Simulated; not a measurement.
# Timings for AlSiH2TeF: HF and r²SCAN

AlSiH2TeF has 6 atoms, and is taken here as neutral and with spin multiplicity 3, which need not be its ground state. A run at the r²SCAN-D4/def2-SVP level (86 basis functions) needed 12 s, on 1 thread of an Intel Xeon at 2.5 GHz (Skylake/Cascade Lake). Every run below took under a minute.

Neighbour distances include: Al–Te 2.53 Å, Al–Si 2.49 Å, Al–F 1.67 Å, Si–H 1.50 Å. Single points, run with an electronic-structure code. Settings: unrestricted. Each run used 1 thread of an Intel Xeon at 2.5 GHz (Skylake/Cascade Lake).

| Method | Basis | Energy (hartree) | Wall time | Notes |
| --- | --- | --- | --- | --- |
| r²SCAN-D4 | def2-SVP (86 functions) | −900.73084 | 12 s | no search from other starts; core potential |
| HF | STO-3G (52 functions) | −7170.93130 | 24 s |  |

No cost ratio is given, since the runs differ in settings.

The r²SCAN-D4/def2-SVP run was launched with `dft run input.yaml --threads 1 --pin off --max-ram 2610MiB --events-out events.jsonl --progress --plain --runs-dir runs`.

Times are wall-clock times, each measured once on a shared host, where other jobs can slow it. The program was a development build of December 2026, and later builds may differ in speed. Unless noted, its times include a search for a lower state from other starts. The results hold for the settings shown, and need not be converged.
